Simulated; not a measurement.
How long does CCSD(T) take for C3H11BSi?

C3H11BSi (SMILES BCC(C)[SiH3]) has 16 atoms, and is taken here as neutral and with spin multiplicity 1. A run at the CCSD(T)/def2-TZVPP level (320 basis functions) needed 17 min, on 4 threads of an Arm Neoverse V2.

Neighbour distances include: Si–C 1.88 Å, C–C 1.53 Å, B–C 1.55 Å, Si–H 1.49 Å. Single points, computed with an electronic-structure code. Each one ran with 4 threads of an Arm Neoverse V2.

Method      Basis                       Energy (hartree)  Correlation energy (hartree)  HOMO–LUMO gap (eV)  Dipole (D)  Wall time  Notes
LDA         def2-TZVPP (320 functions)  −432.68062        –                             4.41                –           1.8 s
BLYP-D4     def2-TZVPP (320 functions)  −435.23158        –                             4.68                –           3.0 s
B97M-V      def2-TZVPP (320 functions)  −435.25201        –                             5.29                –           13 s
r²SCAN-D4   def2-TZVPP (320 functions)  −435.18708        –                             5.27                1.21        6.5 s      also forces
HSE06-D4    def2-TZVPP (320 functions)  −434.98824        –                             6.09                –           4.5 s
PBE0-D4     def2-TZVPP (320 functions)  −435.00599        –                             6.87                –           3.9 s
r²SCANh-D4  def2-TZVPP (320 functions)  −435.18291        –                             6.07                –           7.0 s
B2PLYP      def2-TZVPP (320 functions)  −435.03900        –                             –                   –           7.5 s      9 frozen orbitals
MP2         def2-QZVPP (628 functions)  −434.48828        −0.81033                      –                   –           44 s       9 frozen orbitals
RPA@PBE     def2-TZVPP (320 functions)  −434.97325        −1.36564                      –                   –           8.0 s      9 frozen orbitals
CCSD(T)     def2-TZVPP (320 functions)  −434.52473        −0.86281                      –                   –           17 min     9 frozen orbitals

With matching settings and hardware, B2PLYP/def2-TZVPP took about 4.3 times as long as LDA/def2-TZVPP, RPA@PBE/def2-TZVPP about 4.6 times and CCSD(T)/def2-TZVPP about 580 times. No ratio to LDA/def2-TZVPP is drawn for r²SCAN-D4/def2-TZVPP or MP2/def2-QZVPP, since the runs differ in settings.

The CCSD(T)/def2-TZVPP run was launched with:
    dft run in.yaml --threads 4 --pin off --events-out ev --progress --plain --max-ram 10444MiB

Times are wall-clock times, each measured once on a shared host, where other jobs can slow it. The times of the program are those of a development build of December 2026. Unless noted, its times include a search for a lower state from other starts. Results belong to these settings; their convergence is not shown here.
